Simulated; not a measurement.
# CH2BrClGe: results and run times by method

CH2BrClGe (SMILES [Cl][Ge][CH2]Br) has 6 atoms, and is taken here as neutral and with spin multiplicity 1. A run at the CCSD(T)/def2-SVP level (106 basis functions) needed 35 s, on 1 thread of an Intel Xeon at 2.5 GHz (Skylake/Cascade Lake). Every run below took under a minute.

Neighbour distances: Ge–Cl 2.22 Å, C–Br 1.96 Å, Ge–C 2.01 Å, C–H 1.10 Å. Single points, computed with an electronic-structure code. Each run used 1 thread of an Intel Xeon at 2.5 GHz (Skylake/Cascade Lake).

| Method | Basis | Energy (hartree) | Correlation energy (hartree) | Wall time | Notes |
| --- | --- | --- | --- | --- | --- |
| MP2 | def2-TZVPP (197 functions) | −5147.23399 | −0.86197 | 23 s | 24 frozen orbitals |
| CCSD(T) | def2-SVP (106 functions) | −5146.33903 | −0.75239 | 35 s | 24 frozen orbitals |

No ratio is drawn from the two times, since the runs differ in settings.

Another geometry was used too. Neighbour distances: Ge–Cl 2.15 Å, C–Br 1.96 Å, Ge–C 2.07 Å, C–H 1.09 Å. Single point, computed with an electronic-structure code. Settings: def2-SVP (106 functions); no search from other starts. r²SCAN-D4 took 5.4 s on 1 thread of an Intel Xeon at 2.5 GHz (Skylake/Cascade Lake). Result: energy −5149.87945 hartree, HOMO–LUMO gap 2.56 eV.

The CCSD(T)/def2-SVP run was launched with `dft run input.yaml --threads 1 --pin off --max-ram 2610MiB --events-out events.jsonl --progress --plain --runs-dir runs`.

Times are wall-clock times, each measured once on a host shared with other jobs, which makes it rough. The program was a development build of December 2026, and later builds may differ in speed. Unless noted, its times include a search for a lower state from other starts. Results belong to these settings; their convergence is not shown here.
